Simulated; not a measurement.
# The cost of calculations on TiH5

The system is a periodic cell of composition TiH5. A run at the r²SCAN level (12 atoms, 12×12×2 k mesh) needed 6.0 min, on 1 thread of an Intel Xeon Platinum 8259CL (Cascade Lake). Every run below took under ten minutes.

Cell: 12 atoms, space group P1, edges of 2.951, 2.951 and 17.711 Å, angles of 90.2°, 91.5° and 120°, 11.13 Å³ per atom. Single points with forces, stress, bands on a path, DOS and populations, computed with an electronic-structure code. Settings: a 12×12×2 k mesh; no spin polarisation. Each one ran with 1 thread of an Intel Xeon Platinum 8259CL (Cascade Lake).
- PBE (plane waves to 420 eV with PAW): 3.5 min; no gap, pressure 0.0 GPa, largest force 0.002 eV/Å
- r²SCAN (plane waves to 500 eV with PAW; also fields on a grid): 6.0 min; no gap, pressure −0.9 GPa, largest force 0.294 eV/Å

No cost ratio is given, since the runs differ in settings.

The r²SCAN run was launched with `dft run input.yaml --threads 1 --pin off --max-ram 2560MiB --backend cpu --events-out ev --progress --plain --runs-dir out`.

Times are wall-clock times, each measured once on a shared host, where other jobs can slow it. The times of the program are those of a development build of December 2026. Results belong to these settings; their convergence is not shown here.
